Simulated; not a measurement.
# What HF and PBE0 cost for C2N4O2Pd

C2N4O2Pd (SMILES N#[N]->[Pd](<-[C-]#[O+])(<-[C-]#[O+])<-[N]#N) has 9 atoms, and is taken here as neutral and with spin multiplicity 1. A run at the PBE0/def2-SVP level (143 basis functions) took 33 s, on 1 thread of an Arm Neoverse V2. Every run below took under a minute.

Neighbour distances: Pd–N 2.14 Å, Pd–C 1.96 Å, N–N 1.11 Å, C–O 1.14 Å. Single points with forces, computed with an electronic-structure code. Settings: def2-SVP (143 functions); core potential. Each one ran with 1 thread of an Arm Neoverse V2.

| Method | Energy (hartree) | HOMO–LUMO gap (eV) | Dipole (D) | Wall time |
| --- | --- | --- | --- | --- |
| HF | −569.97220 | 11.58 | 1.72 | 17 s |
| PBE0 | −572.76992 | 5.29 | 0.99 | 33 s |

On like hardware and at like settings, PBE0 took about 2.0 times as long as HF.

The PBE0 run was launched with `dft run run.yaml --threads 1 --pin off --max-ram 3480MiB --events-out events.jsonl --progress --plain --runs-dir runs`.

Times are wall-clock times, each measured once on a shared host, where other jobs can slow it. The program was a development build of December 2026, and later builds may differ in speed. Unless noted, its times include a search for a lower state from other starts. The results hold for the settings shown, and need not be converged.
